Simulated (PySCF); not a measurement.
# Timings for C13H16: WP04 and PBE0

C13H16 (SMILES C#CC(C)CC(C#C)CC(C)C#C) has 29 atoms, and is taken here as neutral and with spin multiplicity 1. An NMR calculation at the PBE0/6-31G* level (214 basis functions) finished in 45 s in PySCF, on 1 thread of an Arm Neoverse V2.

Neighbour distances: C–C 1.20 to 1.54 Å, C–H 1.05 to 1.10 Å. NMR calculations, run with PySCF 2.14.0 (with in-house routines). Settings: 6-31G* (214 functions); density fitting. Each run used 1 thread of an Arm Neoverse V2.

| Method | Mean C shielding (ppm) | Mean H shielding (ppm) | HOMO–LUMO gap (eV) | Wall time |
| --- | --- | --- | --- | --- |
| PBE0 | 145.9 | 30.53 | 8.81 | 45 s |
| WP04 | 139.3 | 30.87 | 7.82 | 49 s |

No cost ratio is given, because of possibly different loads on the hosts.

Times are wall-clock times, each measured once on a host shared with other jobs, which makes it rough. Results belong to these settings; their convergence is not shown here.
